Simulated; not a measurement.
The cost of calculations on CH2Hf

CH2Hf has 4 atoms, and is taken here with a charge of +1 and with spin multiplicity 6, which need not be its ground state. A run at the CCSDT(Q)/def2-TZVPP level (115 basis functions) needed 49 s, on one NVIDIA H100 GPU and 2 threads of an AMD EPYC 7R13 (Zen 3). Every run below took under five minutes.

Neighbour distances: Hf–C 2.10 Å, C–H 1.09 Å. Single points, run with an electronic-structure code. Settings: core potential.

Method          Basis                       Energy (hartree)  Correlation energy (hartree)  Wall time  Hardware                                            Notes
PBE             def2-TZVPP (115 functions)  −86.71486         –                             21 s       1 × NVIDIA H100 + 2 threads, AMD EPYC 7R13 (Zen 3)  unrestricted
revPBE          def2-TZVPP (115 functions)  −86.80242         –                             20 s       1 × NVIDIA H100 + 2 threads, AMD EPYC 7R13 (Zen 3)  unrestricted
r²SCAN          def2-TZVPP (115 functions)  −86.76519         –                             28 s       1 × NVIDIA H100 + 2 threads, AMD EPYC 7R13 (Zen 3)  unrestricted
HF              def2-TZVPP (115 functions)  −86.06278         –                             8.5 s      1 thread, AMD EPYC 7R13 (Zen 3)                     unrestricted
B3LYP           def2-TZVPP (115 functions)  −86.77028         –                             15 s       1 × NVIDIA H100 + 2 threads, AMD EPYC 7R13 (Zen 3)  unrestricted
PBE0            def2-TZVPP (115 functions)  −86.69779         –                             23 s       1 × NVIDIA H100 + 2 threads, AMD EPYC 7R13 (Zen 3)  unrestricted
ωB97M-V         def2-TZVPP (115 functions)  −86.64516         –                             24 s       1 × NVIDIA H100 + 2 threads, AMD EPYC 7R13 (Zen 3)  unrestricted
B2PLYP          def2-TZVPP (115 functions)  −86.54234         –                             14 s       1 × NVIDIA H100 + 2 threads, AMD EPYC 7R13 (Zen 3)  5 frozen orbitals; unrestricted
RPA@PBE         def2-TZVPP (115 functions)  −86.37553         −0.33616                      29 s       1 × NVIDIA H100 + 2 threads, AMD EPYC 7R13 (Zen 3)  5 frozen orbitals; unrestricted
MRCISD+Q(9,11)  def2-SVP (56 functions)     −86.14230         –                             4.7 min    1 thread, Intel Xeon at 2.5 GHz                     frozen core; restricted open-shell
CCSD(T)         def2-TZVPP (115 functions)  −86.23546         −0.17268                      23 s       1 × NVIDIA H100 + 2 threads, AMD EPYC 7R13 (Zen 3)  5 frozen orbitals; unrestricted
CCSDT(Q)        def2-TZVPP (115 functions)  −86.23648         −0.17369                      49 s       1 × NVIDIA H100 + 2 threads, AMD EPYC 7R13 (Zen 3)  5 frozen orbitals; unrestricted

No ratio to PBE/def2-TZVPP is drawn for the higher levels, because of different hardware or settings or searches for a lower state. CCSDT(Q)/def2-TZVPP lies 1.02 millihartree below CCSD(T)/def2-TZVPP.

The CCSDT(Q)/def2-TZVPP run was launched with:
    dft run in.yaml --threads 2 --pin off --events-out ev --progress --plain --max-ram 24576MiB --backend cuda --devices 0, --max-vram 18GiB

Times are wall-clock times, each measured once on a host shared with other jobs, which makes it rough. Other jobs may have used the GPU too. The program was a development build of December 2026, and later builds may differ in speed. Unless noted, its times include a search for a lower state from other starts. Results belong to these settings; their convergence is not shown here.
